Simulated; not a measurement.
# How long does CCSD(T) take for CH5ClFInSi?

CH5ClFInSi (SMILES [CH3][In]([Cl])[SiH2]F) has 10 atoms, and is taken here as neutral and with spin multiplicity 1. A run at the CCSD(T)/def2-SVP level (115 basis functions) needed 21 s, on 2 threads of an Intel Xeon Platinum 8259CL (Cascade Lake). Every run below took under a minute.

Neighbour distances include: In–Cl 2.39 Å, In–Si 2.57 Å, In–C 2.15 Å, Si–F 1.64 Å. Single points, computed with an electronic-structure code. Settings: core potential. Hardware for each run: 2 threads of an Intel Xeon Platinum 8259CL (Cascade Lake).

| Method | Basis | Energy (hartree) | Correlation energy (hartree) | HOMO–LUMO gap (eV) | Dipole (D) | Wall time | Notes |
| --- | --- | --- | --- | --- | --- | --- | --- |
| PBE0 | def2-SVPD (166 functions) | −1080.14428 | – | 5.54 | 2.23 | 9.9 s | also forces |
| MP2 | def2-TZVPP (266 functions) | −1079.08926 | −1.02225 | – | – | 13 s | 16 frozen orbitals |
| CCSD(T) | def2-SVP (115 functions) | −1078.33217 | −0.71070 | – | – | 21 s | 16 frozen orbitals |

No ratio to PBE0/def2-SVPD is drawn for MP2/def2-TZVPP or CCSD(T)/def2-SVP, since the runs differ in settings.

Another geometry was used too. Neighbour distances include: In–Cl 2.34 Å, In–Si 2.62 Å, In–C 2.26 Å, Si–F 1.63 Å. Single point, computed with an electronic-structure code. Settings: def2-SVP (115 functions); no search from other starts; core potential. r²SCAN-D4 took 2.3 s on 2 threads of an Intel Xeon Platinum 8259CL (Cascade Lake). Result: energy −1080.48146 hartree, HOMO–LUMO gap 3.93 eV.

The CCSD(T)/def2-SVP run was launched with `dft run input.yaml --threads 2 --pin off --max-ram 4350MiB --events-out events.jsonl --progress --plain --runs-dir runs`.

Times are wall-clock times, each measured once on a host shared with other jobs, which makes it rough. The program was a development build of December 2026, and later builds may differ in speed. Unless noted, its times include a search for a lower state from other starts. Results belong to these settings; their convergence is not shown here.
